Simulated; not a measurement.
How long does CCSD(T) take for C2H8GaNSi?

C2H8GaNSi (SMILES C=N[SiH](C)[GaH2]) has 13 atoms, and is taken here as neutral and with spin multiplicity 1. A run at the CCSD(T)/def2-SVP level (132 basis functions) finished in 9.0 s, on 4 threads of an Intel Xeon Platinum 8488C (Sapphire Rapids). Every run below took under ten seconds.

Neighbour distances include: Ga–Si 2.43 Å, Si–N 1.76 Å, Si–C 1.87 Å, C–N 1.26 Å. Single points, computed with an electronic-structure code. Hardware for each run: 4 threads of an Intel Xeon Platinum 8488C (Sapphire Rapids).

Method      Basis                       Energy (hartree)  Correlation energy (hartree)  HOMO–LUMO gap (eV)  Dipole (D)  Wall time  Notes
LDA         def2-TZVPP (295 functions)  −2344.75503       –                             2.38                –           1.5 s
revPBE-D4   def2-TZVPP (295 functions)  −2349.95880       –                             2.62                –           2.1 s
B97M-V      def2-TZVPP (295 functions)  −2349.72455       –                             2.93                –           7.5 s
r²SCAN-D4   def2-TZVPP (295 functions)  −2350.05227       –                             2.99                0.79        4.4 s      also forces
HF          cc-pVDZ (127 functions)     −2346.97763       –                             –                   –           0.90 s
HSE06-D4    def2-TZVPP (295 functions)  −2349.62117       –                             3.76                –           4.0 s
PBE0-D4     def2-TZVPP (295 functions)  −2349.63698       –                             4.53                –           3.6 s
r²SCAN0-D4  def2-TZVPP (295 functions)  −2350.00668       –                             4.80                –           4.9 s
B2PLYP      def2-TZVPP (295 functions)  −2349.56199       –                             –                   –           7.0 s      17 frozen orbitals
MP2         def2-TZVPP (295 functions)  −2347.96462       −0.89029                      –                   –           5.5 s      17 frozen orbitals
RPA@PBE     def2-TZVPP (295 functions)  −2348.49031       −1.49383                      –                   –           6.5 s      17 frozen orbitals
CCSD(T)     def2-SVP (132 functions)    −2347.39164       −0.82552                      –                   –           9.0 s      17 frozen orbitals

At the same numerical settings on the same kind of machine, B2PLYP/def2-TZVPP took about 4.6 times as long as LDA/def2-TZVPP, MP2/def2-TZVPP about 3.6 times and RPA@PBE/def2-TZVPP about 4.3 times. No ratio to LDA/def2-TZVPP is drawn for r²SCAN-D4/def2-TZVPP or CCSD(T)/def2-SVP, since the runs differ in settings.

The CCSD(T)/def2-SVP run was launched with:
    dft run in.yaml --threads 4 --pin off --events-out ev --progress --plain --max-ram 10444MiB

Each time is the wall time of a single run on a shared host, where other jobs can slow it. The times of the program are those of a development build of December 2026. Unless noted, its times include a search for a lower state from other starts. Results belong to these settings; their convergence is not shown here.
